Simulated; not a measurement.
# The cost of calculations on W17S35Br

The system is a supercell of composition W17S35Br with a charge of −1 per cell. A run at the HSE06 level (53 atoms, 1×1×1 shifted k mesh) finished in 3.4 min, on 8 threads of an Intel Xeon 6975P-C (Granite Rapids), building on an earlier run. Every run below took under five minutes.

Cell: 53 atoms, edges of 9.381, 9.381 and 12.165 Å, angles of 90°, 90° and 120°, 17.49 Å³ per atom. Single points with forces, computed with an electronic-structure code. Settings: a 1×1×1 shifted k mesh; spin-polarised; total moment held. Each one ran with 8 threads of an Intel Xeon 6975P-C (Granite Rapids).
- LDA (plane waves to 420 eV with PAW (an earlier set)): 13 s; gap 0.11 eV, largest force 0.448 eV/Å, net moment 2.00 μB
- PBE (plane waves to 550 eV with PAW (an earlier set)): 17 s; gap 0.20 eV, largest force 0.016 eV/Å, net moment 2.00 μB
- r²SCAN (plane waves to 500 eV with PAW (an earlier set)): 24 s; gap 0.36 eV, largest force 0.325 eV/Å, net moment 2.00 μB
- HSE06 (plane waves to 420 eV with PAW (an earlier set); started from an earlier run; also populations, field gradients and analysis of states): 3.4 min; largest force 0.559 eV/Å

No ratio to PBE is drawn for r²SCAN or HSE06, since the runs differ in settings. At one k point in this cell, the results of HSE06 may be off.

The HSE06 run was launched with `dft run input.yaml --threads 8 --pin off --max-ram 18841MiB --backend cpu --events-out ev --progress --plain --runs-dir out`.

Times are wall-clock times, each measured once on a host shared with other jobs, which makes it rough. The program was a development build of December 2026, and later builds may differ in speed. With spin, its times can include a search for a lower state. Gaps lie between the cell's highest filled and lowest empty level on the k mesh. The 1×1×1 mesh is coarse, and a denser one would cost more. The results hold for the settings shown, and need not be converged.
